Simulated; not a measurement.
How long does HSE06 take for Si27C26H?

The system is a supercell of composition Si27C26H with a charge of −1 per cell. A run at the HSE06 level (54 atoms, 1×1×1 shifted k mesh) took 23 s, on 8 threads of an Intel Xeon 6975P-C (Granite Rapids), building on an earlier run. Every run below took under a minute.

Cell: 54 atoms, edges of 9.291 Å, angles of 60°, 10.50 Å³ per atom. Single points with forces, computed with an electronic-structure code. Settings: no spin polarisation. Each run used 8 threads of an Intel Xeon 6975P-C (Granite Rapids).

Method  Basis                         k mesh         Gap (eV)  Largest force (eV/Å)  Wall time  Notes
r²SCAN  PAW (an earlier set), 500 eV  2×2×2 shifted  0.08      0.129                 8.4 s
HSE06   PAW (an earlier set), 420 eV  1×1×1 shifted  –         0.500                 23 s       started from an earlier run; also populations and analysis of states

No cost ratio is given, since the runs differ in settings. At one k point in this cell, the results of HSE06 may be off.

The HSE06 run was launched with:
    dft run input.yaml --threads 8 --pin off --max-ram 18841MiB --backend cpu --events-out ev --progress --plain --runs-dir out

Each time is the wall time of a single run on a shared host, where other jobs can slow it. The program was a development build of December 2026, and later builds may differ in speed. Gaps lie between the cell's highest filled and lowest empty level on the k mesh. The 1×1×1 mesh is coarse, and a denser one would cost more. Results belong to these settings; their convergence is not shown here.
